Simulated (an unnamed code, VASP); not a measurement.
ZrPtTe3 at 2 levels of theory: results, times and hardware

The system is a crystal of composition ZrPtTe3. A relaxation of cell and atoms at the r²SCAN+rVV10 level (5 atoms, 10×10×10 k mesh) needed 12 min in the unnamed code, on 2 threads of an Intel Xeon Platinum 8259CL (Cascade Lake).

Starting cell: 5 atoms, space group Imm2, edges of 10.257 Å, angles of 159.9°, 160.3° and 28.3°, 25.00 Å³ per atom. Relaxation of cell and atoms, computed with the unnamed code. Settings: plane waves to 500 eV with PAW; a 10×10×10 k mesh; no spin polarisation. r²SCAN+rVV10 took 12 min on 2 threads of an Intel Xeon Platinum 8259CL (Cascade Lake). Result: relaxed volume 25.96 Å³/atom, no gap.

The cell is the same as at the start above. Single point with forces, stress and fields on a grid, computed with VASP 6.6.1. Settings: plane waves to 500 eV with PAW (Pt, Te, Zr_sv); a 6×6×6 k mesh; no spin polarisation; PBEsol, with 1 MPI rank on an Intel Xeon. Result: no gap, pressure 0.1 GPa, largest force 0.025 eV/Å.

The r²SCAN+rVV10 run was launched with:
    dft run input.yaml --threads 2 --pin off --max-ram 2211MiB --backend cpu --events-out ev --progress --plain --runs-dir out

Each time is the wall time of a single run on a shared host, where other jobs can slow it. The unnamed code was a development build of December 2026, and later builds may differ in speed. The results hold for the settings shown, and need not be converged.
